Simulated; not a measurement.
# What PBE and r²SCAN cost for Pb3SnO4

The system is a crystal of composition Pb3SnO4. A run at the r²SCAN level (8 atoms, 6×6×6 k mesh) took 57 s, on 4 threads of an Intel Xeon at 2.5 GHz (Skylake/Cascade Lake), building on an earlier run.

Cell: 8 atoms, space group Pm, edges of 5.798, 4.710 and 6.256 Å, angles of 90°, 96.4° and 90°, 21.23 Å³ per atom. Single points, run with an electronic-structure code. Settings: a 6×6×6 k mesh; no spin polarisation. Each one ran with 4 threads of an Intel Xeon at 2.5 GHz (Skylake/Cascade Lake).
- PBE (plane waves to 420 eV with PAW; also forces, stress, bands on a path, DOS, Bader charges, populations and fields on a grid): 3.0 min; gap 1.86 eV, pressure 0.0 GPa, largest force 0.008 eV/Å
- r²SCAN (plane waves to 500 eV with PAW; started from an earlier run; also analysis of states): 57 s; gap 2.18 eV

No cost ratio is given, since the runs differ in settings.

The r²SCAN run was launched with `dft run input.yaml --threads 4 --pin off --max-ram 8192MiB --backend cpu --events-out ev --progress --plain --runs-dir out`.

Each time is the wall time of a single run on a host shared with other jobs, which makes it rough. The times of the program are those of a development build of December 2026. Gaps are read on the k mesh, which can miss the band edges. The results hold for the settings shown, and need not be converged.
